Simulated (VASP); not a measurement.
Timings for LuZn: PBE and r²SCAN

The system is a crystal of composition LuZn. A run at the r²SCAN level (2 atoms, 8×8×8 k mesh) took 2.3 min in VASP, with 1 MPI rank on an Intel Xeon. Every run below took under five minutes.

Cell: 2 atoms, space group Fm-3m, edges of 4.048 Å, angles of 60°, 23.45 Å³ per atom. Single point, run with VASP 6.6.1. Settings: plane waves to 660 eV with PAW (Lu, Zn); an 8×8×8 k mesh; no spin polarisation. r²SCAN took 2.3 min with 1 MPI rank on an Intel Xeon. Result: no gap, pressure 0.4 GPa.

The time of r²SCAN includes a first step with PBE, which took 31 s.

Another cell: 2 atoms, space group Fm-3m, edges of 3.992 Å, angles of 60°, 22.49 Å³ per atom. Single point with fields on a grid, run with VASP 6.6.1. Settings: plane waves to 600 eV with PAW (Lu, Zn); an 8×8×8 k mesh; no spin polarisation. PBE took 27 s with 1 MPI rank on an AMD EPYC (Zen 5). Result: no gap, pressure 4.6 GPa.

Each step of the r²SCAN run was launched with:
    mpirun -np 1 vasp_std > vasp.out

Times are wall-clock times, each measured once on a host shared with other jobs, which makes it rough. Results belong to these settings; their convergence is not shown here.
